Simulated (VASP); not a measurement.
# Timings for LuPd3B: PBE, r²SCAN and more

The system is a crystal of composition LuPd3B. A relaxation of cell and atoms at the r²SCAN level (5 atoms, 6×6×6 k mesh) took 26 min in VASP, with 1 MPI rank on an AMD EPYC (Zen 5).

Starting cell: 5 atoms, space group Pm-3m, edges of 4.104 Å, angles of 90°, 13.82 Å³ per atom. Relaxations of cell and atoms, computed with VASP 6.6.1. Settings: a 6×6×6 k mesh; no spin polarisation.

| Method | Basis | Relaxed volume (Å³/atom) | Gap (eV) | Wall time | Hardware |
| --- | --- | --- | --- | --- | --- |
| PBE | PAW (B, Lu, Pd), 600 eV | 15.76 | none | 4.1 min | 1 MPI rank, AMD EPYC 7R13 (Zen 3) |
| PBEsol | PAW (B, Lu, Pd), 600 eV | 15.17 | none | 3.3 min | 1 MPI rank, AMD EPYC (Zen 5) |
| r²SCAN | PAW (B, Lu, Pd), 660 eV | 15.46 | none | 26 min | 1 MPI rank, AMD EPYC (Zen 5) |

No ratio to PBE is drawn for r²SCAN, since the runs differ in hardware and settings. The time of r²SCAN includes a first relaxation with PBE, which took 5.7 min.

Each step of the r²SCAN run was launched with `mpirun -np 1 vasp_std > vasp.out`.

Times are wall-clock times, each measured once on a host shared with other jobs, which makes it rough. Results belong to these settings; their convergence is not shown here.
